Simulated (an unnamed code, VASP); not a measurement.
# Si25O47 at 2 levels of theory: results, times and hardware

The system is a supercell of composition Si25O47 with a charge of +3 per cell. A run at the HSE06 level (72 atoms, 1×1×1 shifted k mesh) finished in 34 s in the unnamed code, on one NVIDIA GB300 GPU and 8 threads of an Arm Neoverse V2.

Cell: 72 atoms, edges of 9.902, 9.902 and 10.886 Å, angles of 90°, 90° and 120°, 12.84 Å³ per atom. Single point with forces, populations and analysis of states, run with the unnamed code. Settings: plane waves to 420 eV with PAW; a 1×1×1 shifted k mesh; spin-polarised; symmetry off. HSE06 took 34 s on one NVIDIA GB300 GPU and 8 threads of an Arm Neoverse V2. Result: gap 2.65 eV, largest force 0.447 eV/Å, net moment 1.00 μB.

The cell is the same as above. Single point with forces, stress, populations and fields on a grid, computed with VASP 6.6.1. Settings: plane waves to 520 eV with PAW (O, Si); a 1×1×1 shifted k mesh; spin-polarised; symmetry off; PBEsol with 4 MPI ranks on an Intel Xeon Platinum 8488C (Sapphire Rapids). Result: largest force 0.094 eV/Å, net moment 1.00 μB.

The HSE06 run was launched with `dft run in.yaml --threads 8 --pin off --max-ram 118750MiB --runs-dir r --events-out ev --progress --plain --backend cuda --devices 0,`.

Times are wall-clock times, each measured once on a host shared with other jobs, which makes it rough. Other jobs may have used the GPU too. The times of the unnamed code are those of a development build of December 2026. With spin, its times can include a search for a lower state. Gaps lie between the cell's highest filled and lowest empty level on the k mesh. The 1×1×1 mesh is coarse, and a denser one would cost more. The results hold for the settings shown, and need not be converged.
